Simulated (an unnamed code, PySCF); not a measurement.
SO at 11 levels of theory: results, times and hardware

SO has 2 atoms, and is taken here with a charge of −1 and with spin multiplicity 2. A run at the CCSD(T)/def2-QZVPPD level (139 basis functions) finished in 30 s in the unnamed code, on 2 threads of an Arm Neoverse N1.

Neighbour distances: S–O 1.56 Å. Single points, run with the unnamed code. Settings: unrestricted. Each run used 2 threads of an Arm Neoverse N1.

Method     Basis                        Energy (hartree)  Correlation energy (hartree)  Wall time  Notes
LDA        def2-TZVPPD                  −471.55631        –                             2.9 s
PBE-D4     def2-TZVPPD                  −473.21479        –                             6.9 s
r²SCAN-D4  def2-TZVPPD                  −473.38998        –                             4.1 s
B3LYP-D4   def2-TZVPPD                  −473.47579        –                             1.8 s
PBE0-D4    def2-SVPD (50 functions)     −473.00945        –                             1.1 s
ωB97M-V    def2-TZVPPD                  −473.41240        –                             4.8 s
B2PLYP     def2-TZVPPD                  −473.28196        –                             2.5 s      6 frozen orbitals
CCSD(T)    def2-TZVPPD                  −472.84973        −0.43926                      8.2 s      6 frozen orbitals
CCSD(T)    def2-QZVPPD (139 functions)  −472.89565        −0.47112                      30 s       6 frozen orbitals

No ratio to PBE-D4/def2-TZVPPD is drawn for the higher levels, because of different settings or searches for a lower state.

Another geometry was used too. Neighbour distances: S–O 1.60 Å. Single points, computed with PySCF 2.14.0 (with in-house routines). Settings: unrestricted. Hardware for each run: 1 thread of an Arm Neoverse V1.

Method        Basis                        Energy (hartree)  Correlation energy (hartree)  Notes
HF            aug-cc-pVTZ (96 functions)   −472.41071        –                             density fitting
B3LYP-D3(BJ)  ma-def2-TZVP (76 functions)  −473.47481        –                             density fitting
MP2           aug-cc-pVTZ (96 functions)   −472.82125        −0.41046                      6 frozen orbitals
CCSD(T)       aug-cc-pVTZ (96 functions)   −472.85986        −0.44907                      6 frozen orbitals

No ratio to HF/aug-cc-pVTZ is drawn for B3LYP-D3(BJ)/ma-def2-TZVP, MP2/aug-cc-pVTZ or CCSD(T)/aug-cc-pVTZ, since the runs differ in settings. The highest filled level lies above zero in at least one run, where the extra charge is then held only by the finite basis. MP2/aug-cc-pVTZ gives 91 % of the correlation energy of CCSD(T)/aug-cc-pVTZ. The T1 diagnostic reaches 0.046, so coupled cluster is less dependable here than usual.

The CCSD(T)/def2-QZVPPD run was launched with:
    dft run input.yaml --threads 2 --pin off --max-ram 5120MiB --backend cpu --events-out ev --progress --plain --runs-dir out

Each time is the wall time of a single run on a shared host, where other jobs can slow it. The unnamed code was a development build of December 2026, and later builds may differ in speed. Unless noted, its times include a search for a lower state from other starts. Results belong to these settings; their convergence is not shown here.
